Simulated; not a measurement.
# How long does CCSD(T) take for C4H5NO2?

C4H5NO2 (SMILES Nc1coc(O)c1) has 12 atoms, and is taken here as neutral and with spin multiplicity 1. A run at the CCSD(T)/def2-SVP level (123 basis functions) finished in 19 s, on 2 threads of an Intel Xeon Platinum 8488C (Sapphire Rapids). Every run below took under a minute.

Neighbour distances include: C–O 1.34 to 1.39 Å, C–N 1.39 Å, C–C 1.37 to 1.45 Å, O–H 0.97 Å. Single points, computed with an electronic-structure code. Each one ran with 2 threads of an Intel Xeon Platinum 8488C (Sapphire Rapids).

| Method | Basis | Energy (hartree) | Correlation energy (hartree) | Wall time | Notes |
| --- | --- | --- | --- | --- | --- |
| MP2 | def2-TZVPP (287 functions) | −359.96695 | −1.30463 | 8.1 s | 7 frozen orbitals |
| CCSD(T) | def2-SVP (123 functions) | −359.36626 | −1.12202 | 19 s | 7 frozen orbitals |

No cost ratio is given, since the runs differ in settings.

Another geometry was used too. Neighbour distances include: C–O 1.34 to 1.37 Å, C–N 1.39 Å, C–C 1.36 to 1.43 Å, O–H 0.97 Å. Single point, run with an electronic-structure code. Settings: def2-SVP (123 functions); no search from other starts. r²SCAN-D4 took 1.4 s on 2 threads of an Intel Xeon Platinum 8488C (Sapphire Rapids). Result: energy −360.14186 hartree, HOMO–LUMO gap 4.84 eV.

The CCSD(T)/def2-SVP run was launched with `dft run input.yaml --threads 2 --pin off --max-ram 5220MiB --events-out events.jsonl --progress --plain --runs-dir runs`.

Times are wall-clock times, each measured once on a host shared with other jobs, which makes it rough. The program was a development build of December 2026, and later builds may differ in speed. Unless noted, its times include a search for a lower state from other starts. Results belong to these settings; their convergence is not shown here.
